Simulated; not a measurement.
The cost of calculations on CFSi

CFSi (SMILES [C-]#[Si]F) has 3 atoms, and is taken here with a charge of −1 and with spin multiplicity 3, which need not be its ground state. A run at the CCSD(T)/def2-TZVPPD level (125 basis functions) finished in 1.9 min, on 1 thread of an Intel Xeon at 2.5 GHz (Skylake/Cascade Lake).

Neighbour distances: Si–F 1.74 Å, Si–C 1.76 Å. Single point, computed with an electronic-structure code. Settings: def2-TZVPPD (125 functions); unrestricted. CCSD(T) (7 frozen orbitals) took 1.9 min on 1 thread of an Intel Xeon at 2.5 GHz (Skylake/Cascade Lake). Result: energy −426.73356 hartree, correlation energy −0.51361 hartree.

⟨S²⟩ of the unrestricted determinant reaches 2.50, against 2.00 for a pure spin state. The T1 diagnostic reaches 0.063, so coupled cluster is less dependable here than usual. A busy host probably lengthened the run of CCSD(T).

Another geometry was used too. Neighbour distances: Si–F 1.76 Å, Si–C 1.67 Å. Single point, computed with an electronic-structure code. Settings: def2-SVPD (67 functions); unrestricted; no search from other starts. r²SCAN-D4 took 9.5 s on 1 thread of an Intel Xeon at 2.5 GHz (Skylake/Cascade Lake). Result: energy −427.01580 hartree.

A busy host probably lengthened the run of r²SCAN-D4.

The CCSD(T)/def2-TZVPPD run was launched with:
    dft run input.yaml --threads 1 --pin off --max-ram 2610MiB --events-out events.jsonl --progress --plain --runs-dir runs

Each time is the wall time of a single run on a shared host, where other jobs can slow it. The program was a development build of December 2026, and later builds may differ in speed. Unless noted, its times include a search for a lower state from other starts. The results hold for the settings shown, and need not be converged.
